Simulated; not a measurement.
# What PBE and CCSD(T) cost for CH6AlN

CH6AlN has 9 atoms, and is taken here as neutral and with spin multiplicity 1. A run at the CCSD(T)/def2-TZVPP level (188 basis functions) needed 11 s, on 2 threads of an Intel Xeon 6975P-C (Granite Rapids). Every run below took under a minute.

Neighbour distances include: Al–N 1.77 Å, Al–C 1.95 Å, Al–H 1.59 Å, N–H 1.01 Å. Single points, run with an electronic-structure code. Each one ran with 2 threads of an Intel Xeon 6975P-C (Granite Rapids).

| Method | Basis | Energy (hartree) | Correlation energy (hartree) | HOMO–LUMO gap (eV) | Wall time | Notes |
| --- | --- | --- | --- | --- | --- | --- |
| BLYP-D4 | def2-TZVPP (188 functions) | −338.95234 | – | – | 0.90 s |  |
| PBE-D4 | def2-TZVPP (188 functions) | −338.71891 | – | – | 0.90 s |  |
| B97M-V | def2-TZVPP (188 functions) | −338.92223 | – | – | 3.2 s |  |
| r²SCAN-D4 | def2-TZVPP (188 functions) | −338.90068 | – | – | 1.6 s |  |
| HF | STO-3G (25 functions) | −333.69200 | – | – | 0.10 s |  |
| B3LYP-D4 | def2-TZVPP (188 functions) | −339.02570 | – | – | 1.2 s |  |
| PBE0-D4 | def2-TZVPP (188 functions) | −338.75531 | – | 7.24 | 1.2 s |  |
| ωB97M-V | def2-TZVPP (188 functions) | −338.91408 | – | – | 3.3 s |  |
| B2PLYP | def2-TZVPP (188 functions) | −338.78451 | – | – | 2.0 s | 7 frozen orbitals |
| MP2 | def2-QZVPP (364 functions) | −338.34515 | −0.51529 | – | 7.5 s | 7 frozen orbitals |
| RPA@PBE | def2-TZVPP (188 functions) | −338.61321 | −0.82762 | – | 2.7 s | 7 frozen orbitals |
| CCSD(T) | def2-TZVPP (188 functions) | −338.35155 | −0.53410 | – | 11 s | 7 frozen orbitals |

On like hardware and at like settings, B2PLYP/def2-TZVPP took about 0.64 times as long as B97M-V/def2-TZVPP, RPA@PBE/def2-TZVPP about 0.83 times and CCSD(T)/def2-TZVPP about 3.4 times. A ratio under one can come from fewer iterations or a quieter host. No ratio to B97M-V/def2-TZVPP is drawn for MP2/def2-QZVPP, since the runs differ in settings.

The CCSD(T)/def2-TZVPP run was launched with `dft run in.yaml --threads 2 --pin off --events-out ev --progress --plain --max-ram 4352MiB`.

Each time is the wall time of a single run on a host shared with other jobs, which makes it rough. The program was a development build of December 2026, and later builds may differ in speed. Unless noted, its times include a search for a lower state from other starts. Results belong to these settings; their convergence is not shown here.
